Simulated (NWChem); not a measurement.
# What HF and B3LYP cost for C3H5AlClF

C3H5AlClF has 11 atoms, and is taken here as neutral and with spin multiplicity 1. A run at the B3LYP/6-31G* level (108 basis functions) took 36 s in NWChem, on 1 thread of an Intel Xeon 6975P-C (Granite Rapids). Every run below took under a minute.

Neighbour distances include: Al–Cl 2.09 Å, Al–F 1.65 Å, Al–C 1.94 to 2.30 Å, C–C 1.35 to 1.49 Å. Single points with forces, run with NWChem 7.3.0. Each one ran with 1 thread of an Intel Xeon 6975P-C (Granite Rapids).
- HF (3-21G, 72 functions): 6.3 s; energy −912.80313 hartree, HOMO–LUMO gap 12.60 eV, dipole 3.57 D
- B3LYP (6-31G*, 108 functions; Cartesian functions): 36 s; energy −919.92919 hartree, HOMO–LUMO gap 5.96 eV, dipole 2.99 D

No cost ratio is given, since the runs differ in settings.

The B3LYP/6-31G* run was launched with `nwchem mymol.nw > mymol.out`.

Each time is the wall time of a single run on a shared host, where other jobs can slow it. Results belong to these settings; their convergence is not shown here.
